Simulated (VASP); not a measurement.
# TiO3 at 2 levels of theory: results, times and hardware

The system is a supercell of composition TiO3. A run at the r²SCAN level (4 atoms, 5×5×4 k mesh) took 40 min in VASP, with 1 MPI rank on a virtual AMD Turin.

Cell: 4 atoms, edges of 3.968, 3.951 and 4.242 Å, angles of 90.9°, 89.1° and 90.9°, 16.62 Å³ per atom. Single point with forces, stress, populations and fields on a grid, run with VASP 6.6.1. Settings: plane waves to 580 eV with PAW (O, Ti_sv); a 5×5×4 k mesh; spin-polarised. r²SCAN took 40 min with 1 MPI rank on a virtual AMD Turin. Result: no gap, pressure −10.4 GPa, largest force 1.895 eV/Å.

The forces show that the atoms are well away from equilibrium. The time of r²SCAN includes a first step with PBE, which took 7.5 min. A busy host probably lengthened the run of r²SCAN.

Another structure of this composition: 4 atoms, edges of 3.754, 3.766 and 3.751 Å, angles of 89.9°, 90.1° and 89.9°, 13.26 Å³ per atom. Single point with forces and stress, run with VASP 6.6.1. Settings: plane waves to 520 eV with PAW (O, Ti_sv); a 5×5×5 shifted k mesh; no spin polarisation. LDA took 2.2 min with 1 MPI rank on a virtual AMD Turin. Result: no gap, pressure −44.7 GPa, largest force 0.954 eV/Å.

The forces show that the atoms are well away from equilibrium. A busy host probably lengthened the run of LDA.

Each step of the r²SCAN run was launched with `mpirun -np 1 vasp_std > vasp.out`.

Times are wall-clock times, each measured once on a shared host, where other jobs can slow it. Results belong to these settings; their convergence is not shown here.
